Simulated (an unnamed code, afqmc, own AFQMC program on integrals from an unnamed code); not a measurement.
# Timings for H2O: PBE, CCSD(T) and more

H2O has 3 atoms, and is taken here with a charge of −1 and with spin multiplicity 4, which need not be its ground state. A run at the CCSD(T)/def2-QZVPPD level (132 basis functions) took 38 s in the unnamed code, on one NVIDIA H100 GPU and 1 thread of an AMD EPYC 7R13 (Zen 3).

Neighbour distances: O–H 0.98 Å. Single points, run with the unnamed code. Settings: unrestricted.

| Method | Basis | Energy (hartree) | Correlation energy (hartree) | Wall time | Hardware | Notes |
| --- | --- | --- | --- | --- | --- | --- |
| PBE | def2-TZVPD (58 functions) | −76.07834 | – | 2.5 s | 1 thread, AMD EPYC 7R13 (Zen 3) |  |
| r²SCAN | def2-TZVPD (58 functions) | −76.12423 | – | 4.4 s | 1 thread, AMD EPYC 7R13 (Zen 3) |  |
| B3LYP | def2-TZVPD (58 functions) | −76.16217 | – | 2.4 s | 1 thread, AMD EPYC 7R13 (Zen 3) |  |
| PBE0 | def2-TZVPD (58 functions) | −76.08089 | – | 0.97 s | 1 thread, AMD EPYC 7R13 (Zen 3) |  |
| ωB97M-V | def2-TZVPD (58 functions) | −76.11239 | – | 3.1 s | 1 thread, AMD EPYC 7R13 (Zen 3) |  |
| B2PLYP | def2-TZVPD (58 functions) | −76.09871 | – | 0.88 s | 1 thread, AMD EPYC 7R13 (Zen 3) | 1 frozen orbital |
| CCSD(T) | def2-TZVPPD (74 functions) | −76.02839 | −0.23560 | 16 s | 1 × NVIDIA H100 + 1 thread, AMD EPYC 7R13 (Zen 3) | 1 frozen orbital |
| CCSD(T) | def2-QZVPPD (132 functions) | −76.05782 | −0.25173 | 38 s | 1 × NVIDIA H100 + 1 thread, AMD EPYC 7R13 (Zen 3) | 1 frozen orbital |
| CCSDT(Q) | aug-cc-pVDZ (41 functions) | −75.99492 | −0.19323 | 13 s | 1 × NVIDIA H100 + 1 thread, AMD EPYC 7R13 (Zen 3) | 1 frozen orbital |

No ratio to PBE/def2-TZVPD is drawn for the higher levels, because of different hardware or settings or searches for a lower state. The highest filled level lies above zero in at least one run, where the extra charge is then held only by the finite basis.

The geometry is the same as above. Single point, run with afqmc (an in-house AFQMC program). Settings: aug-cc-pVDZ (41 functions); unrestricted; 9 correlated electrons; integrals made beforehand. AFQMC/HF (phaseless, with the HF trial state; statistical error 0.65 millihartree) result: energy −75.99404 hartree.

The CCSD(T)/def2-QZVPPD run was launched with `dft run in.yaml --threads 1 --pin off --events-out ev --progress --plain --max-ram 16896MiB --backend cuda --devices 0, --max-vram 18GiB`.

Times are wall-clock times, each measured once on a shared host, where other jobs can slow it. Other jobs may have used the GPU too. The times of the unnamed code are those of a development build of December 2026. Unless noted, its times include a search for a lower state from other starts. The results hold for the settings shown, and need not be converged.
